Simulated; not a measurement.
# C4H3P: results and run times by method

C4H3P (SMILES C#CC1C=P1) has 8 atoms, and is taken here as neutral and with spin multiplicity 1. A run at the r²SCAN-D4/def2-SVP level (89 basis functions) finished in 4.2 s, on 1 thread of an Intel Xeon at 2.5 GHz (Skylake/Cascade Lake). Every run below took under ten seconds.

Neighbour distances: C–P 1.65 to 1.91 Å, C–C 1.20 to 1.48 Å, C–H 1.05 to 1.09 Å. Single points, run with an electronic-structure code. Each one ran with 1 thread of an Intel Xeon at 2.5 GHz (Skylake/Cascade Lake).
- r²SCAN-D4 (def2-SVP, 89 functions; no search from other starts): 4.2 s; energy −495.09283 hartree
- HF (STO-3G, 32 functions): 0.56 s; energy −488.07807 hartree

No ratio is drawn from the two times, since the runs differ in settings.

The r²SCAN-D4/def2-SVP run was launched with `dft run input.yaml --threads 1 --pin off --max-ram 2610MiB --events-out events.jsonl --progress --plain --runs-dir runs`.

Each time is the wall time of a single run on a host shared with other jobs, which makes it rough. The times of the program are those of a development build of December 2026. Unless noted, its times include a search for a lower state from other starts. The results hold for the settings shown, and need not be converged.
